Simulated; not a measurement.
# The cost of calculations on CH4GeO2S

CH4GeO2S (SMILES [OH][GeH]1[O]C[S]1) has 9 atoms, and is taken here as neutral and with spin multiplicity 1. A run at the CCSD(T)/def2-TZVPP level (239 basis functions) took 2.9 min, on 4 threads of an Arm Neoverse V2. Every run below took under five minutes.

Neighbour distances include: Ge–S 2.21 Å, Ge–O 1.76 to 1.80 Å, C–S 1.86 Å, C–O 1.41 Å. Single points, computed with an electronic-structure code. Each run used 4 threads of an Arm Neoverse V2.

| Method | Basis | Energy (hartree) | Correlation energy (hartree) | HOMO–LUMO gap (eV) | Dipole (D) | Wall time | Notes |
| --- | --- | --- | --- | --- | --- | --- | --- |
| PBE-D4 | def2-TZVPP (239 functions) | −2665.61618 | – | 4.52 | 0.59 | 2.6 s | also forces |
| r²SCAN-D4 | def2-TZVPP (239 functions) | −2666.17321 | – | 5.03 | 0.60 | 5.5 s | also forces |
| PBE0-D4 | def2-TZVPP (239 functions) | −2665.70207 | – | 6.76 | – | 3.5 s |  |
| ωB97M-V | def2-TZVPP (239 functions) | −2666.10489 | – | 10.95 | 0.65 | 13 s | also forces |
| ωB97X-V | def2-TZVPP (239 functions) | −2665.98975 | – | 11.31 | – | 8.5 s |  |
| B2PLYP | def2-TZVPP (239 functions) | −2665.67635 | – | – | – | 6.5 s | 17 frozen orbitals |
| MP2 | def2-QZVPP (450 functions) | −2664.41947 | −1.39312 | – | – | 18 s | 17 frozen orbitals |
| CCSD(T) | def2-TZVPP (239 functions) | −2664.09554 | −1.13135 | – | – | 2.9 min | 17 frozen orbitals |

With matching settings and hardware, r²SCAN-D4/def2-TZVPP took about 2.1 times as long as PBE-D4/def2-TZVPP, and ωB97M-V/def2-TZVPP about 5.0 times. No ratio to PBE-D4/def2-TZVPP is drawn for the other higher levels, since the runs differ in settings.

The CCSD(T)/def2-TZVPP run was launched with `dft run in.yaml --threads 4 --pin off --events-out ev --progress --plain --max-ram 10444MiB`.

Each time is the wall time of a single run on a shared host, where other jobs can slow it. The program was a development build of December 2026, and later builds may differ in speed. Unless noted, its times include a search for a lower state from other starts. Results belong to these settings; their convergence is not shown here.
